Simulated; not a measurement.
# The cost of calculations on YPdBi

The system is a crystal of composition YPdBi. A relaxation of cell and atoms at the r²SCAN level (3 atoms, 12×12×12 k mesh) needed 2.5 min, on 1 thread of an Arm Neoverse V1.

Starting cell: 3 atoms, space group F-43m, edges of 4.733 Å, angles of 60°, 25.00 Å³ per atom. Relaxations of cell and atoms, computed with an electronic-structure code. Settings: a 12×12×12 k mesh; no spin polarisation.

| Method | Basis | Relaxed volume (Å³/atom) | Gap (eV) | Wall time | Hardware |
| --- | --- | --- | --- | --- | --- |
| PBE | PAW, 420 eV | 25.41 | none | 49 s | 1 thread, Intel Xeon 6975P-C (Granite Rapids) |
| r²SCAN | PAW, 500 eV | 24.93 | 0.18 | 2.5 min | 1 thread, Arm Neoverse V1 |

No ratio is drawn from the two times, since the runs differ in hardware and settings.

The r²SCAN run was launched with `dft run input.yaml --threads 1 --pin off --max-ram 2560MiB --backend cpu --events-out ev --progress --plain --runs-dir out`.

Times are wall-clock times, each measured once on a shared host, where other jobs can slow it. The times of the program are those of a development build of December 2026. Gaps are read on the k mesh, which can miss the band edges. Results belong to these settings; their convergence is not shown here.
